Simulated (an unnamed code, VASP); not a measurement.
# Zn7Se8: results and run times by method

The system is a supercell of composition Zn7Se8 with a charge of −1 per cell. A relaxation of the atoms at the HSE06 level (15 atoms, 2×2×2 k mesh) needed 11 min in the unnamed code, on 8 threads of an Intel Xeon 6975P-C (Granite Rapids).

Starting cell: 15 atoms, edges of 8.062 Å, angles of 60°, 24.70 Å³ per atom. Relaxation of the atoms, run with the unnamed code. Further output: populations. Settings: plane waves to 420 eV with PAW; a 2×2×2 k mesh; spin-polarised. HSE06 took 11 min on 8 threads of an Intel Xeon 6975P-C (Granite Rapids). Result: gap 0.22 eV, net moment 1.00 μB.

Another structure of this composition: 15 atoms, edges of 8.106 Å, angles of 60°, 25.11 Å³ per atom. Single point with forces, stress and populations, computed with VASP 6.6.1. Settings: plane waves to 520 eV with PAW (Se, Zn); a 2×2×2 k mesh; spin-polarised; PBE. Result: no gap, largest force 0.027 eV/Å, net moment 0.25 μB.

The HSE06 run was launched with `dft run input.yaml --threads 8 --pin off --max-ram 20480MiB --backend cpu --events-out ev --progress --plain --runs-dir out`.

Times are wall-clock times, each measured once on a shared host, where other jobs can slow it. The times of the unnamed code are those of a development build of December 2026. With spin, its times can include a search for a lower state. Gaps lie between the cell's highest filled and lowest empty level on the k mesh. The 2×2×2 mesh is coarse, and a denser one would cost more. Some runs may not have reached the lowest state. Results belong to these settings; their convergence is not shown here.
